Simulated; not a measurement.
# C3H2NNa at 2 levels of theory: results, times and hardware

C3H2NNa has 7 atoms, and is taken here as neutral and with spin multiplicity 1. A run at the r²SCAN-D4/def2-SVP level (81 basis functions) finished in 1.1 s, on 1 thread of an Intel Xeon 6975P-C (Granite Rapids). Every run below took under ten seconds.

Neighbour distances include: Na–N 2.06 Å, Na–C 2.16 Å, C–N 1.32 to 1.41 Å, C–C 1.31 to 1.43 Å. Single points, run with an electronic-structure code. Each run used 1 thread of an Intel Xeon 6975P-C (Granite Rapids).
- r²SCAN-D4 (def2-SVP, 81 functions; no search from other starts): 1.1 s; energy −332.13991 hartree
- HF (STO-3G, 31 functions): 0.12 s; energy −326.82890 hartree

No cost ratio is given, since the runs differ in settings.

The r²SCAN-D4/def2-SVP run was launched with `dft run input.yaml --threads 1 --pin off --max-ram 2610MiB --events-out events.jsonl --progress --plain --runs-dir runs`.

Times are wall-clock times, each measured once on a shared host, where other jobs can slow it. The times of the program are those of a development build of December 2026. Unless noted, its times include a search for a lower state from other starts. Results belong to these settings; their convergence is not shown here.
